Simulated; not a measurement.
CoAl31As32 at 2 levels of theory: results, times and hardware

The system is a supercell of composition CoAl31As32 with a charge of +1 per cell. A run at the HSE06 level (64 atoms, 1×1×1 shifted k mesh) needed 97 s, on one NVIDIA GB300 GPU and 8 threads of an Arm Neoverse V2.

Cell: 64 atoms, edges of 11.348 Å, angles of 90°, 22.83 Å³ per atom. Single point with forces, populations and analysis of states, computed with an electronic-structure code. Settings: plane waves to 420 eV with PAW; a 1×1×1 shifted k mesh; spin-polarised; symmetry off. HSE06 took 97 s on one NVIDIA GB300 GPU and 8 threads of an Arm Neoverse V2. Result: largest force 1.132 eV/Å.

At one k point in this cell, the results of HSE06 may be off. The forces show that the atoms are well away from equilibrium.

Starting cell: 64 atoms, edges of 11.348 Å, angles of 90°, 22.83 Å³ per atom. Its atoms' positions may differ from those above. Relaxation of the atoms, computed with an electronic-structure code. Further output: populations. Settings: plane waves to 420 eV with PAW; a 1×1×1 shifted k mesh; spin-polarised; symmetry off. PBEsol took 12 s on one NVIDIA GB300 GPU and 8 threads of an Arm Neoverse V2. Result: gap 0.48 eV, net moment 1.00 μB.

The HSE06 run was launched with:
    dft run in.yaml --threads 8 --pin off --max-ram 118750MiB --runs-dir r --events-out ev --progress --plain --backend cuda --devices 0,

Times are wall-clock times, each measured once on a host shared with other jobs, which makes it rough. Other jobs may have used the GPU too. The program was a development build of December 2026, and later builds may differ in speed. With spin, its times can include a search for a lower state. Gaps lie between the cell's highest filled and lowest empty level on the k mesh. Results belong to these settings; their convergence is not shown here.
